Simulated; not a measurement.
# The cost of calculations on Li3H3S3

Li3H3S3 has 9 atoms, and is taken here with a charge of −1 and with spin multiplicity 2. A run at the PBE0-D4/def2-TZVPD level (216 basis functions) needed 3.6 s, on 4 threads of an AMD EPYC 9R45 (Zen 5), building on an earlier run. Every run below took under ten seconds.

Neighbour distances: Li–S 2.32 Å, S–H 1.35 Å. Single points, computed with an electronic-structure code. Settings: def2-TZVPD (216 functions); unrestricted; no search from other starts; started from an earlier run. Each run used 4 threads of an AMD EPYC 9R45 (Zen 5).

| Method | Energy (hartree) | Wall time |
| --- | --- | --- |
| PBE-D4 | −1218.65524 | 2.0 s |
| r²SCAN-D4 | −1219.13801 | 3.5 s |
| PBE0-D4 | −1218.76431 | 3.6 s |

No ratio to PBE-D4 is drawn for r²SCAN-D4 or PBE0-D4, because of a start from an earlier run. The highest filled level lies above zero in at least one run, where the extra charge is then held only by the finite basis.

The PBE0-D4 run was launched with `dft run in.yaml --threads 4 --pin off --events-out ev --progress --plain --max-ram 3916MiB`.

Times are wall-clock times, each measured once on a shared host, where other jobs can slow it. The times of the program are those of a development build of December 2026. Results belong to these settings; their convergence is not shown here.
